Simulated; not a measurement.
CH5AlClN: results and run times by method

CH5AlClN has 9 atoms, and is taken here as neutral and with spin multiplicity 1. A run at the CCSD(T)/def2-TZVPP level (216 basis functions) finished in 47 s, on 4 threads of an Arm Neoverse V1. Every run below took under a minute.

Neighbour distances include: Al–Cl 2.12 Å, Al–N 2.01 Å, Al–C 1.79 Å, N–H 1.02 Å. The geometry need not be a minimum. Single points, run with an electronic-structure code. Each one ran with 4 threads of an Arm Neoverse V1.

Method     Basis                       Energy (hartree)  Correlation energy (hartree)  HOMO–LUMO gap (eV)  Wall time  Notes
LDA        def2-TZVPP (216 functions)  −795.21361        –                             –                   1.0 s
PBE-D4     def2-TZVPP (216 functions)  −798.14941        –                             –                   1.4 s
B97M-V     def2-TZVPP (216 functions)  −798.40979        –                             –                   6.0 s
r²SCAN-D4  def2-TZVPP (216 functions)  −798.48397        –                             –                   3.2 s
HF         STO-3G (33 functions)       −787.62932        –                             –                   0.15 s
B3LYP-D4   def2-TZVPP (216 functions)  −798.64721        –                             –                   1.9 s
PBE0-D4    def2-TZVPP (216 functions)  −798.21781        –                             3.74                2.2 s
ωB97M-V    def2-TZVPP (216 functions)  −798.50699        –                             –                   6.5 s
PBE-QIDH   def2-TZVPP (216 functions)  −798.02912        –                             –                   3.7 s      12 frozen orbitals
MP2        def2-QZVPP (404 functions)  −797.48244        −0.72020                      –                   13 s       12 frozen orbitals
RPA@PBE    def2-TZVPP (216 functions)  −797.80280        −1.10892                      –                   4.3 s      12 frozen orbitals
CCSD(T)    def2-TZVPP (216 functions)  −797.47574        −0.73829                      –                   47 s       12 frozen orbitals

On like hardware and at like settings, PBE-QIDH/def2-TZVPP took about 2.5 times as long as PBE-D4/def2-TZVPP, RPA@PBE/def2-TZVPP about 3.0 times and CCSD(T)/def2-TZVPP about 32 times. No ratio to PBE-D4/def2-TZVPP is drawn for MP2/def2-QZVPP, since the runs differ in settings.

The CCSD(T)/def2-TZVPP run was launched with:
    dft run in.yaml --threads 4 --pin off --events-out ev --progress --plain --max-ram 9574MiB

Times are wall-clock times, each measured once on a shared host, where other jobs can slow it. The program was a development build of December 2026, and later builds may differ in speed. Unless noted, its times include a search for a lower state from other starts. The results hold for the settings shown, and need not be converged.
